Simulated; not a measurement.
# How long does PBE0 take for BGe2HOCl?

BGe2HOCl has 6 atoms, and is taken here with a charge of +1 and with spin multiplicity 3, which need not be its ground state. A run at the PBE0/def2-TZVPD level (240 basis functions) needed 25 s, on 2 threads of an Arm Neoverse V2.

Neighbour distances include: Ge–Ge 2.65 Å, Ge–Cl 2.35 to 2.47 Å, Ge–O 2.19 Å, B–O 1.22 Å. Single point, run with an electronic-structure code. Settings: def2-TZVPD (240 functions); unrestricted. PBE0 took 25 s on 2 threads of an Arm Neoverse V2. Result: energy −4713.93092 hartree.

Another geometry was used too. Neighbour distances include: Ge–Ge 2.55 Å, Ge–Cl 2.25 to 2.37 Å, Ge–O 2.22 Å, B–O 1.19 Å. Single point, run with an electronic-structure code. Settings: def2-SVP (115 functions); unrestricted; no search from other starts. r²SCAN-D4 took 6.6 s on 2 threads of an Arm Neoverse V2. Result: energy −4713.82419 hartree.

The PBE0/def2-TZVPD run was launched with `dft run input.yaml --threads 2 --pin off --max-ram 4350MiB --events-out events.jsonl --progress --plain --runs-dir runs`.

Times are wall-clock times, each measured once on a host shared with other jobs, which makes it rough. The times of the program are those of a development build of December 2026. Unless noted, its times include a search for a lower state from other starts. The results hold for the settings shown, and need not be converged.
